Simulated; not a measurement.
# Timings for Ga16SO23: PBE and r²SCAN

The system is a supercell of composition Ga16SO23. A run at the r²SCAN level (40 atoms, 3×3×3 k mesh) finished in 6.0 min, on 1 thread of an Arm Neoverse V1.

Starting cell: 40 atoms, edges of 7.308 Å, angles of 86.3°, 9.70 Å³ per atom. Relaxation of the atoms, computed with an electronic-structure code. Further output: populations. Settings: plane waves to 420 eV with PAW; a 3×3×3 k mesh; spin-polarised. PBE took 10 min on 4 threads of an AMD EPYC 7R43 (Zen 3). Result: gap 2.45 eV.

Another structure of this composition: 40 atoms, edges of 6.780, 8.471 and 8.401 Å, angles of 47.4°, 66.9° and 65.8°, 7.97 Å³ per atom. Single point with forces, stress, populations and field gradients, computed with an electronic-structure code. Settings: plane waves to 500 eV with PAW; a 3×3×3 k mesh; no spin polarisation. r²SCAN took 6.0 min on 1 thread of an Arm Neoverse V1. Result: gap 4.04 eV, pressure 66.9 GPa, largest force 0.195 eV/Å.

The r²SCAN run was launched with `dft run input.yaml --threads 1 --pin off --max-ram 3072MiB --backend cpu --events-out ev --progress --plain --runs-dir out`.

Each time is the wall time of a single run on a shared host, where other jobs can slow it. The times of the program are those of a development build of December 2026. With spin, its times can include a search for a lower state. Gaps lie between the cell's highest filled and lowest empty level on the k mesh. Some runs may not have reached the lowest state. The results hold for the settings shown, and need not be converged.
